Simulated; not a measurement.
# Sn2S3: results and run times by method

The system is a crystal of composition Sn2S3. A run at the HSE06 level (20 atoms, 2×4×2 k mesh) took 3.1 min, on one NVIDIA H100 GPU and 2 threads of an AMD EPYC 7R13 (Zen 3). Every run below took under five minutes.

Cell: 20 atoms, space group Pnma, edges of 8.970, 3.760 and 14.079 Å, angles of 90°, 23.74 Å³ per atom. Single points with forces, stress and bands on a path, run with an electronic-structure code. Settings: no spin polarisation. Each run used one NVIDIA H100 GPU and 2 threads of an AMD EPYC 7R13 (Zen 3).

| Method | Basis | k mesh | Gap (eV) | Pressure (GPa) | Largest force (eV/Å) | Wall time |
| --- | --- | --- | --- | --- | --- | --- |
| PBE | PAW, 420 eV | 4×8×2 | 0.69 | 2.7 | 0.240 | 24 s |
| r²SCAN | PAW, 500 eV | 4×8×2 | 0.88 | 0.9 | 0.035 | 12 s |
| HSE06 | PAW, 420 eV | 2×4×2 | 1.29 | 0.2 | 0.227 | 3.1 min |
| PBE0 | PAW, 420 eV | 2×4×2 | 1.95 | 0.1 | 0.256 | 2.5 min |

No ratio to PBE is drawn for r²SCAN, HSE06 or PBE0, since the runs differ in settings.

Starting cell: 20 atoms, space group Pnma, edges of 8.878, 3.751 and 14.020 Å, angles of 90°, 23.34 Å³ per atom. Relaxations of cell and atoms, computed with an electronic-structure code. Settings: a 4×8×2 k mesh; no spin polarisation.

| Method | Basis | Relaxed volume (Å³/atom) | Gap (eV) | Wall time | Hardware | Notes |
| --- | --- | --- | --- | --- | --- | --- |
| PBEsol | PAW, 420 eV | 22.91 | 0.47 | 3.6 min | 8 threads, Intel Xeon at 2.5 GHz (Skylake/Cascade Lake) | also fields on a grid |
| r²SCAN | PAW (an earlier set), 500 eV | 24.88 | 1.08 | 4.4 min | 6 threads, Intel Xeon Platinum 8375C (Ice Lake) |  |

No cost ratio is given, since the runs differ in hardware and settings.

The r²SCAN (relaxation) run was launched with `dft run input.yaml --threads 6 --pin off --max-ram 14336MiB --backend cpu --events-out ev --progress --plain --runs-dir out`.

Each time is the wall time of a single run on a host shared with other jobs, which makes it rough. Other jobs may have used the GPU too. The times of the program are those of a development build of December 2026. Gaps are read on the k mesh, which can miss the band edges. Results belong to these settings; their convergence is not shown here.
